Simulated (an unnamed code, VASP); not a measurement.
# BeTiTe3 at 2 levels of theory: results, times and hardware

The system is a crystal of composition BeTiTe3. A relaxation of cell and atoms at the r²SCAN level (5 atoms, 4×4×4 k mesh) needed 2.8 min in the unnamed code, on 1 thread of an Intel Xeon 6975P-C (Granite Rapids).

Starting cell: 5 atoms, space group P4mm, edges of 4.409, 4.409 and 4.562 Å, angles of 90°, 17.74 Å³ per atom. Relaxation of cell and atoms, run with the unnamed code. Settings: plane waves to 500 eV with PAW; a 4×4×4 k mesh; no spin polarisation. r²SCAN took 2.8 min on 1 thread of an Intel Xeon 6975P-C (Granite Rapids). Result: relaxed volume 35.65 Å³/atom, no gap.

Another cell: 5 atoms, space group P4mm, edges of 5.147, 5.147 and 6.002 Å, angles of 90°, 31.80 Å³ per atom. Single point with forces and stress, computed with VASP 6.6.1. Settings: plane waves to 600 eV with PAW (Be, Te, Ti_sv); an 8×8×6 k mesh; no spin polarisation; PBEsol. Result: no gap, pressure 0.0 GPa, largest force 0.011 eV/Å.

A busy host probably lengthened the run of PBEsol.

The r²SCAN run was launched with `dft run input.yaml --threads 1 --pin off --max-ram 2560MiB --backend cpu --events-out ev --progress --plain --runs-dir out`.

Each time is the wall time of a single run on a shared host, where other jobs can slow it. The times of the unnamed code are those of a development build of December 2026. The results hold for the settings shown, and need not be converged.
